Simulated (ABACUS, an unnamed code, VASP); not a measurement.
# LiF at 11 levels of theory: results, times and hardware

The system is a crystal of composition LiF. A run at the G₀W₀@PBE level (2 atoms, 8×8×8 k mesh) needed 19 s in the unnamed code, on one NVIDIA H100 GPU and 2 threads of an AMD EPYC 7R13 (Zen 3).

Cell: 2 atoms, space group Fm-3m, edges of 2.821 Å, angles of 60°, 7.94 Å³ per atom. Single points, run with the unnamed code. Settings: no spin polarisation.

| Method | Basis | k mesh | Gap (eV) | Pressure (GPa) | Correlation energy (eV/atom) | Wall time | Hardware | Notes |
| --- | --- | --- | --- | --- | --- | --- | --- | --- |
| PBE | PAW, 420 eV | 10×10×10 | 9.35 | 4.4 | – | 0.47 s | 2 threads, AMD EPYC 7R13 (Zen 3) | also forces, stress, bands on a path and fields on a grid |
| r²SCAN | PAW, 500 eV | 10×10×10 | 10.33 | 0.0 | – | 0.82 s | 2 threads, AMD EPYC 7R13 (Zen 3) | also forces, stress and bands on a path |
| HSE06 | PAW, 420 eV | 8×8×8 | 11.67 | 1.2 | – | 9.0 s | 1 × NVIDIA H100 + 2 threads, AMD EPYC 7R13 (Zen 3) | also forces, stress and bands on a path |
| PBE0 | PAW, 420 eV | 8×8×8 | 12.43 | 1.1 | – | 84 s | 1 × NVIDIA H100 + 2 threads, AMD EPYC 7R13 (Zen 3) | also forces, stress, bands on a path and fields on a grid |
| RPA@PBE | norm-conserving potentials, 1320 eV | 6×6×6 | – | – | −7.707 | 3.0 min | 1 × NVIDIA H100 + 2 threads, AMD EPYC 7R13 (Zen 3) | response to 480 eV, extrapolated; also fields on a grid |
| G₀W₀@HSE06 | PAW, 420 eV | 8×8×8 | 14.65 | – | – | 23 s | 1 × NVIDIA H100 + 2 threads, AMD EPYC 7R13 (Zen 3) | 87 empty bands; screening to 180 eV; contour deformation |
| G₀W₀@PBE | PAW, 420 eV | 8×8×8 | 13.81 | – | – | 19 s | 1 × NVIDIA H100 + 2 threads, AMD EPYC 7R13 (Zen 3) | 168 empty bands; screening to 260 eV; contour deformation |
| G₀W₀@PBE0 | PAW, 420 eV | 8×8×8 | 14.86 | – | – | 37 s | 1 × NVIDIA H100 + 2 threads, AMD EPYC 7R13 (Zen 3) | 87 empty bands; screening to 180 eV; contour deformation |

No ratio to PBE is drawn for the higher levels, since the runs differ in hardware or settings. The 14.65 eV of G₀W₀@HSE06 is a quasiparticle gap; its starting point has 11.67 eV.

Starting cell: 2 atoms, space group Fm-3m, edges of 2.847 Å, angles of 60°, 8.16 Å³ per atom. Relaxations of cell and atoms, run with VASP 6.6.1. Settings: plane waves to 600 eV with PAW (F, Li_sv); no spin polarisation.

| Method | k mesh | Relaxed volume (Å³/atom) | Gap (eV) | Hardware |
| --- | --- | --- | --- | --- |
| PBE-D3(BJ) | 10×10×10 | 7.91 | 9.38 | 1 MPI rank, Intel Xeon Platinum 8488C (Sapphire Rapids) |
| r²SCAN | 10×10×10 | 7.84 | 10.67 | 1 MPI rank, Intel Xeon Platinum 8488C (Sapphire Rapids) |
| HSE06 | 6×6×6 | 7.99 | 11.60 | 1 MPI rank, Intel Xeon Platinum 8488C (Sapphire Rapids) |
| HSE06 | 8×8×8 | 7.99 | 11.60 | 1 × NVIDIA H100 + 1 MPI rank, AMD EPYC 7R13 (Zen 3) |

The cell relaxes to 7.84 Å³ per atom with r²SCAN, against 7.91 with PBE-D3(BJ).

The cell is the same as at the start just above. Single points, run with VASP 6.6.1. Settings: no spin polarisation.

| Method | Basis | k mesh | Gap (eV) | Hardware | Notes |
| --- | --- | --- | --- | --- | --- |
| LDA | PAW (F, Li_sv), 520 eV | 10×10×10 | 8.83 | 1 MPI rank, Intel Xeon Platinum 8259CL (Cascade Lake) |  |
| r²SCAN | PAW (F, Li_sv), 520 eV | 8×8×8 | 10.27 | 1 × NVIDIA H100 + 1 MPI rank, Intel Xeon Platinum 8481C (Sapphire Rapids) |  |
| QSGW₀@PBEsol | PAW (F_GW, Li_GW), 500 eV | 5×5×5 | 14.43 | 1 MPI rank, Intel Xeon Platinum 8375C (Ice Lake) | 58 bands; screening to 100 eV; 4 iterations; PRECFOCK = Fast |

The 14.43 eV of QSGW₀@PBEsol is a quasiparticle gap; its starting point has 8.90 eV.

The cell is the same as just above. Single points with stress, run with ABACUS 3.10.1. Settings: no spin polarisation. Hardware for each run: 4 MPI ranks on an Intel Xeon Platinum 8488C (Sapphire Rapids).

| Method | Basis | k mesh | Gap (eV) | Pressure (GPa) |
| --- | --- | --- | --- | --- |
| PBE | PseudoDojo NC SR 0.4.1 PBE standard, 1143 eV | 9×9×9 | 9.11 | 1.8 |
| r²SCAN | SG15 ONCV 1.2 PBE, 1320 eV | 7×7×7 | 10.12 | −3.9 |

The r²SCAN (ABACUS) run was launched with `OMP_NUM_THREADS=1 mpirun -np 4 abacus > log`.

Each time is the wall time of a single run on a host shared with other jobs, which makes it rough. Other jobs may have used the GPU too. The unnamed code was a development build of December 2026, and later builds may differ in speed. Gaps are read on the k mesh, which can miss the band edges. The results hold for the settings shown, and need not be converged.
